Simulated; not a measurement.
CH3PSi2 at 2 levels of theory: results, times and hardware

CH3PSi2 has 7 atoms, and is taken here as neutral and with spin multiplicity 1. A run at the r²SCAN-D4/def2-SVP level (83 basis functions) took 1.6 s, on 2 threads of an Intel Xeon Platinum 8259CL (Cascade Lake). Every run below took under ten seconds.

Neighbour distances: Si–P 2.28 Å, Si–C 1.95 Å, P–H 1.39 Å, C–H 1.09 Å. Single points, run with an electronic-structure code. Hardware for each run: 2 threads of an Intel Xeon Platinum 8259CL (Cascade Lake).

Method     Basis                    Energy (hartree)  HOMO–LUMO gap (eV)  Wall time  Notes
r²SCAN-D4  def2-SVP (83 functions)  −959.75172        1.26                1.6 s      no search from other starts
HF         STO-3G (35 functions)    −947.17948        –                   0.22 s

No ratio is drawn from the two times, since the runs differ in settings.

The r²SCAN-D4/def2-SVP run was launched with:
    dft run input.yaml --threads 2 --pin off --max-ram 4350MiB --events-out events.jsonl --progress --plain --runs-dir runs

Times are wall-clock times, each measured once on a shared host, where other jobs can slow it. The times of the program are those of a development build of December 2026. Unless noted, its times include a search for a lower state from other starts. Results belong to these settings; their convergence is not shown here.
